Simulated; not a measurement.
# C2H7B2: results and run times by method

C2H7B2 (SMILES BC[B+]C) has 11 atoms, and is taken here with a charge of +1 and with spin multiplicity 1. A run at the CCSD(T)/def2-SVP level (91 basis functions) needed 3.9 s, on 2 threads of an Arm Neoverse V1. Every run below took under ten seconds.

Neighbour distances: B–C 1.46 to 1.61 Å, C–H 1.10 to 1.12 Å, B–H 1.20 Å. Single points, computed with an electronic-structure code. Each one ran with 2 threads of an Arm Neoverse V1.
- PBE0 (def2-TZVPD, 211 functions; also forces): 5.4 s; energy −129.67552 hartree, HOMO–LUMO gap 7.12 eV
- MP2 (def2-TZVPP, 222 functions; 4 frozen orbitals): 3.3 s; energy −129.46053 hartree, correlation energy −0.51225 hartree
- CCSD(T) (def2-SVP, 91 functions; 4 frozen orbitals): 3.9 s; energy −129.29613 hartree, correlation energy −0.48944 hartree

No ratio to PBE0/def2-TZVPD is drawn for MP2/def2-TZVPP or CCSD(T)/def2-SVP, since the runs differ in settings.

Another geometry was used too. Neighbour distances: B–C 1.46 to 1.61 Å, C–H 1.09 to 1.10 Å, B–H 1.16 Å. Single point, computed with an electronic-structure code. Settings: def2-SVP (91 functions); no search from other starts. r²SCAN-D4 took 1.4 s on 2 threads of an Arm Neoverse V1. Result: energy −129.61778 hartree.

The CCSD(T)/def2-SVP run was launched with `dft run input.yaml --threads 2 --pin off --max-ram 4350MiB --events-out events.jsonl --progress --plain --runs-dir runs`.

Times are wall-clock times, each measured once on a shared host, where other jobs can slow it. The program was a development build of December 2026, and later builds may differ in speed. Unless noted, its times include a search for a lower state from other starts. Results belong to these settings; their convergence is not shown here.
